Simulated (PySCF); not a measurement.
# Timings for C3HfN3: HF and CAM-B3LYP

C3HfN3 has 7 atoms, and is taken here with a charge of +1 and with spin multiplicity 1. A run at the CAM-B3LYP level (116 basis functions) finished in 7.6 s in PySCF, on 2 threads of an Arm Neoverse V1, building on an earlier run. Every run below took under ten seconds.

Neighbour distances: Hf–N 1.99 Å, C–N 1.20 Å. Single points with forces, computed with PySCF 2.14.0. Settings: Hf def2-SVP with ECP60, N def2-SVP, C def2-SVP (116 functions); density fitting; started from an earlier run. Each run used 2 threads of an Arm Neoverse V1.
- HF: 3.1 s; energy −323.95062 hartree, HOMO–LUMO gap 11.50 eV
- CAM-B3LYP: 7.6 s; energy −325.84483 hartree, HOMO–LUMO gap 6.76 eV

No ratio is drawn from the two times, because of a start from an earlier run.

The CAM-B3LYP run was launched with `OMP_NUM_THREADS=2 python run.py`.

Each time is the wall time of a single run on a shared host, where other jobs can slow it. The results hold for the settings shown, and need not be converged.
